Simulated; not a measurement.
# How long does r²SCAN take for Ga20Al8N28?

The system is an interface cell of composition Ga20Al8N28. A run at the r²SCAN level (56 atoms, 6×4×1 k mesh) took 3.6 min, on 4 threads of an AMD EPYC (Zen 3). Every run below took under five minutes.

Cell: 56 atoms, edges of 3.190, 5.190 and 38.113 Å, angles of 90°. Single points, run with an electronic-structure code. Settings: a 6×4×1 k mesh; no spin polarisation. Hardware for each run: 4 threads of an AMD EPYC (Zen 3).

| Method | Basis | Gap (eV) | Wall time |
| --- | --- | --- | --- |
| PBE | PAW, 420 eV | 2.08 | 2.4 min |
| r²SCAN | PAW, 500 eV | 2.50 | 3.6 min |

No ratio is drawn from the two times, since the runs differ in settings.

The r²SCAN run was launched with `dft run input.yaml --threads 4 --pin off --max-ram 11776MiB --backend cpu --events-out ev --progress --plain --runs-dir out`.

Times are wall-clock times, each measured once on a shared host, where other jobs can slow it. The program was a development build of December 2026, and later builds may differ in speed. Gaps lie between the cell's highest filled and lowest empty level on the k mesh. Results belong to these settings; their convergence is not shown here.
